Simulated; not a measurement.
Timings for AlN2H5S: PBE, CCSD(T) and more

AlN2H5S has 9 atoms, and is taken here with a charge of +1 and with spin multiplicity 2. A run at the CCSD(T)/def2-TZVPP level (216 basis functions) needed 3.1 min, on 4 threads of an Arm Neoverse V2. Every run below took under five minutes.

Neighbour distances: Al–S 2.19 Å, Al–N 1.76 to 1.77 Å, S–H 1.34 Å, N–H 1.01 Å. Single points, run with an electronic-structure code. Settings: unrestricted. Each one ran with 4 threads of an Arm Neoverse V2.

Method     Basis                       Energy (hartree)  Correlation energy (hartree)  Wall time  Notes
PBE-D4     def2-TZVPP (216 functions)  −752.57555        –                             8.0 s
r²SCAN-D4  def2-TZVPP (216 functions)  −752.89884        –                             21 s
B3LYP-D4   def2-TZVPP (216 functions)  −753.05807        –                             11 s
PBE0-D4    def2-TZVPP (216 functions)  −752.62227        –                             12 s
ωB97M-V    def2-TZVPP (216 functions)  −752.90189        –                             35 s
B2PLYP     def2-TZVPP (216 functions)  −752.66329        –                             23 s       12 frozen orbitals
MP2        def2-QZVPP (404 functions)  −751.86019        −0.67758                      54 s       12 frozen orbitals
CCSD(T)    def2-TZVPP (216 functions)  −751.86291        −0.70401                      3.1 min    12 frozen orbitals

No ratio to PBE-D4/def2-TZVPP is drawn for the higher levels, because of different settings or searches for a lower state.

The CCSD(T)/def2-TZVPP run was launched with:
    dft run in.yaml --threads 4 --pin off --events-out ev --progress --plain --max-ram 10444MiB

Each time is the wall time of a single run on a host shared with other jobs, which makes it rough. The times of the program are those of a development build of December 2026. Unless noted, its times include a search for a lower state from other starts. Results belong to these settings; their convergence is not shown here.
